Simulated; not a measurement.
C2H4ClF: results and run times by method

C2H4ClF has 8 atoms, and is taken here as neutral and with spin multiplicity 1. A run at the CCSD(T)/def2-TZVPP level (191 basis functions) needed 2.1 min, on 2 threads of an Arm Neoverse N1. Every run below took under five minutes.

Neighbour distances: C–F 1.29 Å, C–C 1.39 Å, C–H 1.08 to 1.25 Å. No bond of normal length joins Cl and C2H4F, which come within 1.79 Å. The geometry comes from a search for a transition state. Single points, run with an electronic-structure code. Each one ran with 2 threads of an Arm Neoverse N1.

Method     Basis                       Energy (hartree)  Correlation energy (hartree)  HOMO–LUMO gap (eV)  Wall time  Notes
LDA        def2-TZVPP (191 functions)  −635.81155        –                             –                   1.9 s
PBE-D4     def2-TZVPP (191 functions)  −638.28791        –                             –                   3.3 s
B97M-V     def2-TZVPP (191 functions)  −638.51161        –                             –                   14 s
r²SCAN-D4  def2-TZVPP (191 functions)  −638.55033        –                             –                   7.0 s
HF         STO-3G (28 functions)       −629.59229        –                             –                   0.15 s
B3LYP-D4   def2-TZVPP (191 functions)  −638.69427        –                             –                   4.9 s
PBE0-D4    def2-TZVPP (191 functions)  −638.32496        –                             4.13                4.6 s
ωB97M-V    def2-TZVPP (191 functions)  −638.56925        –                             –                   16 s
PBE-QIDH   def2-TZVPP (191 functions)  −638.20661        –                             –                   9.0 s      8 frozen orbitals
MP2        def2-QZVPP (361 functions)  −637.86362        −0.85502                      –                   28 s       8 frozen orbitals
RPA@PBE    def2-TZVPP (191 functions)  −638.21073        −1.28330                      –                   8.5 s      8 frozen orbitals
CCSD(T)    def2-TZVPP (191 functions)  −637.84352        −0.85656                      –                   2.1 min    8 frozen orbitals

At the same numerical settings on the same kind of machine, PBE-QIDH/def2-TZVPP took about 2.7 times as long as PBE-D4/def2-TZVPP, RPA@PBE/def2-TZVPP about 2.6 times and CCSD(T)/def2-TZVPP about 38 times. No ratio to PBE-D4/def2-TZVPP is drawn for MP2/def2-QZVPP, since the runs differ in settings.

The CCSD(T)/def2-TZVPP run was launched with:
    dft run in.yaml --threads 2 --pin off --events-out ev --progress --plain --max-ram 4352MiB

Each time is the wall time of a single run on a host shared with other jobs, which makes it rough. The program was a development build of December 2026, and later builds may differ in speed. Unless noted, its times include a search for a lower state from other starts. The results hold for the settings shown, and need not be converged.
